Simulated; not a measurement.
C2H16NiO6S at 6 levels of theory: results, times and hardware

C2H16NiO6S has 26 atoms, and is taken here with a charge of +2 and with spin multiplicity 3, which need not be its ground state. A run at the RPA@PBE/def2-SVP level (241 basis functions) finished in 25 s, on 4 threads of an Arm Neoverse V1, building on an earlier run. Every run below took under five minutes.

Neighbour distances include: Ni–O 2.01 to 2.09 Å, S–O 1.59 Å, C–S 1.81 Å, O–H 0.98 Å. Single points, run with an electronic-structure code. Settings: unrestricted; no search from other starts; started from an earlier run. Each one ran with 4 threads of an Arm Neoverse V1.

Method     Basis                      Energy (hartree)  Correlation energy (hartree)  Wall time  Notes
PBE-D4     def2-SVP (241 functions)   −2441.51313       –                             10 s
r²SCAN-D4  def2-TZVP (426 functions)  −2443.22619       –                             47 s       also forces
B3LYP-D4   def2-TZVP (426 functions)  −2443.61998       –                             97 s
PBE0-D4    def2-SVP (241 functions)   −2441.58587       –                             25 s
MP2        def2-SVP (241 functions)   −2439.44614       −1.94364                      28 s       18 frozen orbitals
RPA@PBE    def2-SVP (241 functions)   −2440.37508       −3.04023                      25 s       18 frozen orbitals

No ratio to PBE-D4/def2-SVP is drawn for the higher levels, because of different settings or a start from an earlier run.

The RPA@PBE/def2-SVP run was launched with:
    dft run in.yaml --threads 4 --pin off --events-out ev --progress --plain --max-ram 9574MiB

Each time is the wall time of a single run on a host shared with other jobs, which makes it rough. The times of the program are those of a development build of December 2026. Results belong to these settings; their convergence is not shown here.
